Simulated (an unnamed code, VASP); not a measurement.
# How long does HSE06 take for LiH?

The system is a slab of composition LiH. A run at the HSE06 level (2 atoms, 6×6×1 k mesh) finished in 7.3 s in the unnamed code, on one NVIDIA H100 GPU and 2 threads of an AMD EPYC 7R13 (Zen 3).

Cell: 2 atoms, edges of 3.088, 3.088 and 24.600 Å, angles of 90°, 90° and 120°. Single points with forces, stress and bands on a path, run with the unnamed code. Settings: no spin polarisation.

| Method | Basis | k mesh | Gap (eV) | Wall time | Hardware | Notes |
| --- | --- | --- | --- | --- | --- | --- |
| PBE | PAW, 420 eV | 12×12×1 | 3.48 | 2.1 s | 2 threads, AMD EPYC 7R13 (Zen 3) |  |
| r²SCAN | PAW, 500 eV | 12×12×1 | 4.03 | 3.5 s | 2 threads, AMD EPYC 7R13 (Zen 3) | also fields on a grid |
| HF | PAW, 420 eV | 6×6×1 | 9.49 | 7.6 s | 1 × NVIDIA H100 + 2 threads, AMD EPYC 7R13 (Zen 3) |  |
| HSE06 | PAW, 420 eV | 6×6×1 | 4.49 | 7.3 s | 1 × NVIDIA H100 + 2 threads, AMD EPYC 7R13 (Zen 3) | also fields on a grid |
| PBE0 | PAW, 420 eV | 6×6×1 | 5.21 | 6.5 s | 1 × NVIDIA H100 + 2 threads, AMD EPYC 7R13 (Zen 3) |  |

No ratio to PBE is drawn for r²SCAN, HSE06 or PBE0, since the runs differ in hardware or settings.

Another structure of this composition, at the start: 2 atoms, edges of 3.078, 3.078 and 24.600 Å, angles of 90°, 90° and 120°. Relaxations of the atoms and part of the cell, computed with the unnamed code. Settings: a 12×12×1 k mesh; no spin polarisation. Each run used one NVIDIA H100 GPU and 2 threads of an AMD EPYC 7R13 (Zen 3).

| Method | Basis | Gap (eV) | Wall time | Notes |
| --- | --- | --- | --- | --- |
| LDA | PAW, 420 eV | 3.26 | 2.6 s |  |
| r²SCAN | PAW, 500 eV | 4.03 | 3.5 s | also fields on a grid |

No cost ratio is given, since the runs differ in settings.

Cell: 2 atoms, edges of 3.088, 3.088 and 24.600 Å, angles of 90°, 90° and 120°. Single points with forces and stress, computed with VASP 6.6.1. Settings: no spin polarisation.

| Method | Basis | k mesh | Gap (eV) | Hardware | Notes |
| --- | --- | --- | --- | --- | --- |
| PBE | PAW (H, Li_sv), 520 eV | 12×12×1 | 3.48 | 1 MPI rank, AMD EPYC 7R13 (Zen 3) |  |
| r²SCAN | PAW (H, Li_sv), 720 eV | 12×12×1 | 4.03 | 1 MPI rank, Intel Xeon Platinum 8259CL (Cascade Lake) |  |
| HF | PAW (H, Li_sv), 650 eV | 6×6×1 | 9.48 | 1 MPI rank, Intel Xeon Platinum 8259CL (Cascade Lake) | also fields on a grid |
| HSE06 | PAW (H, Li_sv), 650 eV | 6×6×1 | 4.48 | 1 MPI rank, Intel Xeon Platinum 8259CL (Cascade Lake) | also fields on a grid |

The starting cell is the same as just above. Relaxation of the atoms and part of the cell, computed with the unnamed code. Settings: plane waves to 420 eV with PAW; a 6×6×1 k mesh; no spin polarisation. HSE06 took 18 s on one NVIDIA H100 GPU and 2 threads of an AMD EPYC 7R13 (Zen 3). Result: gap 4.48 eV.

Each step of the HSE06 (VASP) run was launched with `mpirun -np 1 vasp_std > vasp.out`.

Each time is the wall time of a single run on a host shared with other jobs, which makes it rough. Other jobs may have used the GPU too. The times of the unnamed code are those of a development build of December 2026. Gaps lie between the cell's highest filled and lowest empty level on the k mesh. Results belong to these settings; their convergence is not shown here.
